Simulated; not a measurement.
# What r²SCAN and CCSD(T) cost for C5H5FO2

C5H5FO2 (SMILES COc1ccoc1F) has 13 atoms, and is taken here as neutral and with spin multiplicity 1. A run at the CCSD(T)/def2-SVP level (137 basis functions) took 61 s, on 2 threads of an Arm Neoverse V2. Every run below took under five minutes.

Neighbour distances: C–F 1.31 Å, C–O 1.33 to 1.40 Å, C–C 1.36 to 1.44 Å, C–H 1.09 to 1.11 Å. Single points, computed with an electronic-structure code. Each run used 2 threads of an Arm Neoverse V2.

| Method | Basis | Energy (hartree) | Correlation energy (hartree) | Wall time | Notes |
| --- | --- | --- | --- | --- | --- |
| MP2 | def2-TZVPP (318 functions) | −443.02802 | −1.50576 | 15 s | 8 frozen orbitals |
| CCSD(T) | def2-SVP (137 functions) | −442.28270 | −1.28115 | 61 s | 8 frozen orbitals |

No ratio is drawn from the two times, since the runs differ in settings.

Another geometry was used too. Neighbour distances: C–F 1.33 Å, C–O 1.34 to 1.41 Å, C–C 1.36 to 1.43 Å, C–H 1.07 to 1.09 Å. Single point, computed with an electronic-structure code. Settings: def2-SVP (137 functions); no search from other starts. r²SCAN-D4 took 3.0 s on 2 threads of an Arm Neoverse V2. Result: energy −443.20824 hartree, HOMO–LUMO gap 4.64 eV.

The CCSD(T)/def2-SVP run was launched with `dft run input.yaml --threads 2 --pin off --max-ram 5220MiB --events-out events.jsonl --progress --plain --runs-dir runs`.

Each time is the wall time of a single run on a shared host, where other jobs can slow it. The program was a development build of December 2026, and later builds may differ in speed. Unless noted, its times include a search for a lower state from other starts. Results belong to these settings; their convergence is not shown here.
